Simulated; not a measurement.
# C4H15ClN2Si2 at 2 levels of theory: results, times and hardware

C4H15ClN2Si2 has 24 atoms, and is taken here as neutral and with spin multiplicity 1. A geometry optimisation at the B3LYP/STO-3G level (72 basis functions) took 6.9 min, on 1 thread of an Intel Xeon at 2.5 GHz (Skylake/Cascade Lake).

Neighbour distances at the start include: Si–Cl 2.13 Å, Si–Si 2.22 Å, Si–N 1.82 Å, C–N 1.47 Å. Geometry optimisations, computed with an electronic-structure code. Settings: STO-3G (72 functions).
- B3LYP: 6.9 min on 1 thread of an Intel Xeon at 2.5 GHz (Skylake/Cascade Lake); energy −1295.19301 hartree, dipole 2.86 D
- PBE0-D4: 2.1 min on 1 thread of an Intel Xeon 6975P-C (Granite Rapids); energy −1294.56486 hartree, dipole 2.81 D

No ratio is drawn from the two times, since the runs differ in hardware.

The B3LYP run was launched with `dft run input.yaml --threads 1 --pin off --max-ram 2048MiB --backend cpu --events-out ev --progress --plain --runs-dir out`.

Times are wall-clock times, each measured once on a shared host, where other jobs can slow it. The program was a development build of December 2026, and later builds may differ in speed. Unless noted, its times include a search for a lower state from other starts. Results belong to these settings; their convergence is not shown here.
